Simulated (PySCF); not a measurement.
CH15N2OPSi4: results and run times by method

CH15N2OPSi4 (SMILES CN[Si](P)(O[SiH3])N([SiH3])[SiH3]) has 24 atoms, and is taken here as neutral and with spin multiplicity 1. An NMR calculation at the PBE0/pcSseg-1 level (263 basis functions) finished in 2.1 min in PySCF, on 1 thread of an Intel Xeon Platinum 8488C (Sapphire Rapids).

Neighbour distances include: Si–P 2.26 Å, Si–O 1.66 Å, Si–N 1.72 to 1.77 Å, C–N 1.44 Å. NMR calculations, run with PySCF 2.14.0 (with in-house routines). Settings: pcSseg-1 (263 functions); density fitting. Hardware for each run: 1 thread of an Intel Xeon Platinum 8488C (Sapphire Rapids).

Method     Mean C shielding (ppm)  Mean H shielding (ppm)  HOMO–LUMO gap (eV)  Wall time  Notes
CAM-B3LYP  153.9                   27.78                   9.07                2.2 min
PBE0       155.5                   27.62                   6.76                2.1 min    also field gradients and fields on a grid

No cost ratio is given, since the runs differ in settings.

Times are wall-clock times, each measured once on a host shared with other jobs, which makes it rough. The results hold for the settings shown, and need not be converged.
